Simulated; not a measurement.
# What r²SCAN and PBE0 cost for C4H4O2Zr

C4H4O2Zr (SMILES C#[C][Zr]([OH])([OH])[C]#C) has 11 atoms, and is taken here as neutral and with spin multiplicity 3, which need not be its ground state. A run at the PBE0/def2-SVPD level (192 basis functions) needed 59 s, on 2 threads of an Arm Neoverse V1. Every run below took under a minute.

Neighbour distances include: Zr–O 1.91 Å, Zr–C 2.25 Å, C–C 1.21 Å, O–H 0.97 Å. Single points, run with an electronic-structure code. Settings: unrestricted. Hardware for each run: 2 threads of an Arm Neoverse V1.
- r²SCAN-D4 (def2-SVP, 135 functions; no search from other starts; core potential): 7.8 s; energy −351.82641 hartree
- HF (STO-3G, 61 functions): 5.7 s; energy −3802.71571 hartree

No ratio is drawn from the two times, since the runs differ in settings. ⟨S²⟩ of the unrestricted determinant reaches 2.29, against 2.00 for a pure spin state.

Another geometry was used too. Neighbour distances include: Zr–O 1.90 Å, Zr–C 2.20 Å, C–C 1.23 Å, O–H 0.96 Å. Single point, run with an electronic-structure code. Settings: def2-SVPD (192 functions); unrestricted; core potential. PBE0 took 59 s on 2 threads of an Arm Neoverse V1. Result: energy −351.61169 hartree.

The PBE0/def2-SVPD run was launched with `dft run input.yaml --threads 2 --pin off --max-ram 6090MiB --events-out events.jsonl --progress --plain --runs-dir runs`.

Each time is the wall time of a single run on a host shared with other jobs, which makes it rough. The times of the program are those of a development build of December 2026. Unless noted, its times include a search for a lower state from other starts. Results belong to these settings; their convergence is not shown here.
